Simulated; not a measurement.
# The cost of calculations on BeHg2F4

The system is a crystal of composition BeHg2F4. A run at the r²SCAN level (14 atoms, 6×6×6 k mesh) finished in 52 s, on 1 thread of an Intel Xeon Platinum 8259CL (Cascade Lake).

Starting cell: 14 atoms, space group Fd-3m, edges of 6.659 Å, angles of 60°, 14.92 Å³ per atom. Relaxation of cell and atoms, computed with an electronic-structure code. Settings: plane waves to 420 eV with PAW; a 6×6×6 k mesh; no spin polarisation. PBE took 90 s on 1 thread of an Intel Xeon Platinum 8259CL (Cascade Lake). Result: relaxed volume 14.85 Å³/atom, no gap.

Another cell: 14 atoms, space group Fd-3m, edges of 6.650 Å, angles of 60°, 14.85 Å³ per atom. Single point with forces and stress, computed with an electronic-structure code. Settings: plane waves to 500 eV with PAW; a 6×6×6 k mesh; no spin polarisation. r²SCAN took 52 s on 1 thread of an Intel Xeon Platinum 8259CL (Cascade Lake). Result: no gap, pressure −3.7 GPa, largest force 0.096 eV/Å.

The r²SCAN run was launched with `dft run input.yaml --threads 1 --pin off --max-ram 2560MiB --backend cpu --events-out ev --progress --plain --runs-dir out`.

Times are wall-clock times, each measured once on a host shared with other jobs, which makes it rough. The program was a development build of December 2026, and later builds may differ in speed. The results hold for the settings shown, and need not be converged.
